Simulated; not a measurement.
# Al2H3S at 6 levels of theory: results, times and hardware

Al2H3S has 6 atoms, and is taken here as neutral and with spin multiplicity 2. A run at the CCSD(T)/def2-TZVPP level (168 basis functions) took 51 s, on 2 threads of an Arm Neoverse V2. Every run below took under a minute.

Neighbour distances: Al–S 2.02 Å, Al–Al 2.59 Å, Al–H 1.57 to 1.82 Å. Single points, computed with an electronic-structure code. Settings: def2-TZVPP (168 functions); unrestricted. Hardware for each run: 2 threads of an Arm Neoverse V2.
- PBE-D4: 3.4 s; energy −884.41200 hartree
- r²SCAN-D4: 8.5 s; energy −884.77610 hartree
- B3LYP-D4: 4.9 s; energy −884.92711 hartree
- PBE0-D4: 6.0 s; energy −884.48641 hartree
- ωB97M-V: 19 s; energy −884.78061 hartree
- CCSD(T) (15 frozen orbitals): 51 s; energy −883.49880 hartree, correlation energy −0.38149 hartree

No ratio to PBE-D4 is drawn for the higher levels, because of different settings or searches for a lower state.

The CCSD(T) run was launched with `dft run in.yaml --threads 2 --pin off --events-out ev --progress --plain --max-ram 4352MiB`.

Times are wall-clock times, each measured once on a host shared with other jobs, which makes it rough. The times of the program are those of a development build of December 2026. Unless noted, its times include a search for a lower state from other starts. Results belong to these settings; their convergence is not shown here.
